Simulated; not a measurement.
AlSi128C128: results and run times by method

The system is a supercell of composition AlSi128C128. A run at the HSE06 level (257 atoms, 1×1×1 shifted k mesh) finished in 8.9 min, on one NVIDIA GB300 GPU and 8 threads of an Arm Neoverse V2.

Cell: 257 atoms, edges of 12.312, 10.663 and 20.152 Å, angles of 90°, 10.29 Å³ per atom. Single point with forces, populations and analysis of states, computed with an electronic-structure code. Settings: plane waves to 420 eV with PAW; a 1×1×1 shifted k mesh; spin-polarised; symmetry off. HSE06 took 8.9 min on one NVIDIA GB300 GPU and 8 threads of an Arm Neoverse V2. Result: largest force 0.345 eV/Å.

At one k point in this cell, the results of HSE06 may be off.

Starting cell: 257 atoms, edges of 12.312, 10.663 and 20.152 Å, angles of 90°, 10.29 Å³ per atom. Its atoms' positions may differ from those above. Relaxation of the atoms, run with an electronic-structure code. Further output: populations. Settings: plane waves to 420 eV with PAW; a 1×1×1 shifted k mesh; spin-polarised; symmetry off. PBEsol took 64 s on one NVIDIA GB300 GPU and 8 threads of an Arm Neoverse V2. Result: gap 0.06 eV, net moment 0.90 μB.

The HSE06 run was launched with:
    dft run in.yaml --threads 8 --pin off --max-ram 118750MiB --runs-dir r --events-out ev --progress --plain --backend cuda --devices 0,

Times are wall-clock times, each measured once on a shared host, where other jobs can slow it. Other jobs may have used the GPU too. The program was a development build of December 2026, and later builds may differ in speed. With spin, its times can include a search for a lower state. Gaps lie between the cell's highest filled and lowest empty level on the k mesh. The results hold for the settings shown, and need not be converged.
